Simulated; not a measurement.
# How long does HSE06 take for Si96C95?

The system is a supercell of composition Si96C95 with a charge of +1 per cell. A run at the HSE06 level (191 atoms, 1×1×1 shifted k mesh) finished in 4.2 min, on one NVIDIA GB300 GPU and 8 threads of an Arm Neoverse V2. Every run below took under five minutes.

Cell: 191 atoms, edges of 12.312, 15.994 and 10.076 Å, angles of 90°, 10.39 Å³ per atom. Single points with forces, populations and analysis of states, run with an electronic-structure code. Settings: a 1×1×1 shifted k mesh; spin-polarised; symmetry off. Hardware for each run: one NVIDIA GB300 GPU and 8 threads of an Arm Neoverse V2.

| Method | Basis | Gap (eV) | Largest force (eV/Å) | Net moment (μB) | Wall time |
| --- | --- | --- | --- | --- | --- |
| r²SCAN | PAW, 500 eV | 0.92 | 0.142 | 1.00 | 23 s |
| HSE06 | PAW, 420 eV | – | 0.205 | – | 4.2 min |

No cost ratio is given, since the runs differ in settings. At one k point in this cell, the results of HSE06 may be off.

The HSE06 run was launched with `dft run in.yaml --threads 8 --pin off --max-ram 118750MiB --runs-dir r --events-out ev --progress --plain --backend cuda --devices 0,`.

Times are wall-clock times, each measured once on a host shared with other jobs, which makes it rough. Other jobs may have used the GPU too. The times of the program are those of a development build of December 2026. With spin, its times can include a search for a lower state. Gaps lie between the cell's highest filled and lowest empty level on the k mesh. Results belong to these settings; their convergence is not shown here.
